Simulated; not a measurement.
# How long does r²SCAN take for CH7AlBeSi?

CH7AlBeSi has 11 atoms, and is taken here as neutral and with spin multiplicity 1. A run at the r²SCAN-D4/def2-SVP level (94 basis functions) took 1.9 s, on 2 threads of an Arm Neoverse V1.

Neighbour distances include: Al–Si 2.45 Å, Si–C 1.85 Å, Be–C 1.81 Å, Si–H 1.49 Å. Single points, computed with an electronic-structure code. Each one ran with 2 threads of an Arm Neoverse V1.

| Method | Basis | Energy (hartree) | Wall time | Notes |
| --- | --- | --- | --- | --- |
| r²SCAN-D4 | def2-SVP (94 functions) | −588.59909 | 1.9 s | no search from other starts |
| HF | STO-3G (35 functions) | −580.46418 | 0.14 s |  |

No ratio is drawn from the two times, since the runs differ in settings.

The r²SCAN-D4/def2-SVP run was launched with `dft run input.yaml --threads 2 --pin off --max-ram 4350MiB --events-out events.jsonl --progress --plain --runs-dir runs`.

Each time is the wall time of a single run on a shared host, where other jobs can slow it. The program was a development build of December 2026, and later builds may differ in speed. Unless noted, its times include a search for a lower state from other starts. The results hold for the settings shown, and need not be converged.
